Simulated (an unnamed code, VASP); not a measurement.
How long does HSE06 take for Y3AlN4?

The system is a crystal of composition Y3AlN4. A run at the HSE06 level (8 atoms, 6×6×2 k mesh) took 1.8 min in the unnamed code, on 4 threads of an Arm Neoverse V1.

Cell: 8 atoms, space group P3m1, edges of 3.700, 3.700 and 10.944 Å, angles of 90°, 90° and 120°, 16.21 Å³ per atom. Single points with forces and stress, run with the unnamed code. Settings: no spin polarisation.

Method  Basis        k mesh   Gap (eV)  Pressure (GPa)  Largest force (eV/Å)  Wall time  Hardware                    Notes
PBE     PAW, 420 eV  12×12×2  1.63      1.3             0.246                 10 s       4 threads, Arm Neoverse V1  also bands on a path
r²SCAN  PAW, 500 eV  6×6×2    2.02      0.0             0.003                 7.1 s      2 threads, Arm Neoverse V2
HSE06   PAW, 420 eV  6×6×2    2.63      −1.1            0.116                 1.8 min    4 threads, Arm Neoverse V1  also bands on a path and fields on a grid
PBE0    PAW, 420 eV  6×6×2    3.32      −1.0            0.118                 1.9 min    4 threads, Arm Neoverse V1  also bands on a path

No ratio to PBE is drawn for r²SCAN, HSE06 or PBE0, since the runs differ in hardware or settings.

Starting cell: 8 atoms, space group P3m1, edges of 3.710, 3.710 and 10.990 Å, angles of 90°, 90° and 120°, 16.38 Å³ per atom. Relaxation of cell and atoms, computed with VASP 6.6.1. Settings: plane waves to 660 eV with PAW (Al, N, Y_sv); a 12×12×2 k mesh; no spin polarisation; r²SCAN. Result: relaxed volume 16.22 Å³/atom, gap 2.02 eV.

The HSE06 run was launched with:
    dft run input.yaml --threads 4 --pin off --max-ram 6451MiB --backend cpu --events-out ev --progress --plain --runs-dir out

Times are wall-clock times, each measured once on a shared host, where other jobs can slow it. The unnamed code was a development build of December 2026, and later builds may differ in speed. Gaps are read on the k mesh, which can miss the band edges. The results hold for the settings shown, and need not be converged.
